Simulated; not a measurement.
# C8H14O6V at 6 levels of theory: results, times and hardware

C8H14O6V has 29 atoms, and is taken here with a charge of −1 and with spin multiplicity 5, which need not be its ground state. A run at the PBE0-D4/def2-TZVP level (563 basis functions) took 7.0 s, on one NVIDIA H100 GPU and 2 threads of an AMD EPYC 7R13 (Zen 3). Every run below took under a minute.

Neighbour distances include: V–O 1.98 to 2.19 Å, C–O 1.28 to 1.44 Å, C–C 1.41 Å, O–H 0.98 Å. Single points, computed with an electronic-structure code. Settings: def2-TZVP (563 functions); unrestricted; no search from other starts; density fitting. Hardware for each run: one NVIDIA H100 GPU and 2 threads of an AMD EPYC 7R13 (Zen 3).

| Method | Energy (hartree) | Wall time | Notes |
| --- | --- | --- | --- |
| PBE-D4 | −1707.98572 | 5.0 s | started from an earlier run |
| revPBE-D4 | −1708.80522 | 4.6 s | started from an earlier run |
| r²SCAN-D4 | −1708.65203 | 7.0 s | started from an earlier run |
| HF | −1703.56158 | 3.5 s | started from an earlier run |
| LC-ωPBE | −1708.35957 | 12 s | started from an earlier run |
| PBE0-D4 | −1708.00338 | 7.0 s |  |

No ratio to PBE-D4 is drawn for r²SCAN-D4, LC-ωPBE or PBE0-D4, because of different settings or a start from an earlier run. The highest filled level lies above zero in at least one run, where the extra charge is then held only by the finite basis. ⟨S²⟩ of the unrestricted determinant reaches 6.17, against 6.00 for a pure spin state.

The PBE0-D4 run was launched with `dft run in.yaml --threads 2 --pin off --events-out ev --progress --plain --max-ram 20480MiB --backend cuda --devices 0, --max-vram 18GiB`.

Times are wall-clock times, each measured once on a host shared with other jobs, which makes it rough. Other jobs may have used the GPU too. The times of the program are those of a development build of December 2026. The results hold for the settings shown, and need not be converged.
